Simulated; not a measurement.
# C2H4OSSi at 8 levels of theory: results, times and hardware

C2H4OSSi (SMILES [SiH3]OC1=CS1) has 9 atoms, and is taken here as neutral and with spin multiplicity 1. A run at the CCSD(T)/def2-TZVPP level (233 basis functions) needed 80 s, on 4 threads of an Arm Neoverse V1. Every run below took under five minutes.

Neighbour distances include: Si–O 1.69 Å, C–S 1.81 to 1.88 Å, C–O 1.30 Å, C–C 1.28 Å. Single points, run with an electronic-structure code. Each one ran with 4 threads of an Arm Neoverse V1.

| Method | Basis | Energy (hartree) | Correlation energy (hartree) | HOMO–LUMO gap (eV) | Dipole (D) | Wall time | Notes |
| --- | --- | --- | --- | --- | --- | --- | --- |
| PBE-D4 | def2-TZVPP (233 functions) | −841.04384 | – | 2.94 | 1.92 | 2.3 s | also forces |
| r²SCAN-D4 | def2-TZVPP (233 functions) | −841.39931 | – | 3.36 | 2.01 | 4.4 s | also forces |
| B3LYP-D4 | def2-TZVPP (233 functions) | −841.58867 | – | 4.60 | 1.85 | 3.8 s | also forces |
| PBE0-D4 | def2-TZVPP (233 functions) | −841.10443 | – | 5.03 | – | 2.5 s |  |
| ωB97X-V | def2-TZVPP (233 functions) | −841.37823 | – | 9.42 | – | 7.0 s |  |
| B2PLYP | def2-TZVPP (233 functions) | −841.17131 | – | – | – | 4.8 s | 13 frozen orbitals |
| MP2 | def2-QZVPP (431 functions) | −840.32804 | −0.90167 | – | – | 17 s | 13 frozen orbitals |
| CCSD(T) | def2-TZVPP (233 functions) | −840.31412 | −0.91543 | – | – | 80 s | 13 frozen orbitals |

On like hardware and at like settings, r²SCAN-D4/def2-TZVPP took about 2.0 times as long as PBE-D4/def2-TZVPP, and B3LYP-D4/def2-TZVPP about 1.7 times. No ratio to PBE-D4/def2-TZVPP is drawn for the other higher levels, since the runs differ in settings.

The CCSD(T)/def2-TZVPP run was launched with `dft run in.yaml --threads 4 --pin off --events-out ev --progress --plain --max-ram 10444MiB`.

Each time is the wall time of a single run on a host shared with other jobs, which makes it rough. The program was a development build of December 2026, and later builds may differ in speed. Unless noted, its times include a search for a lower state from other starts. Results belong to these settings; their convergence is not shown here.
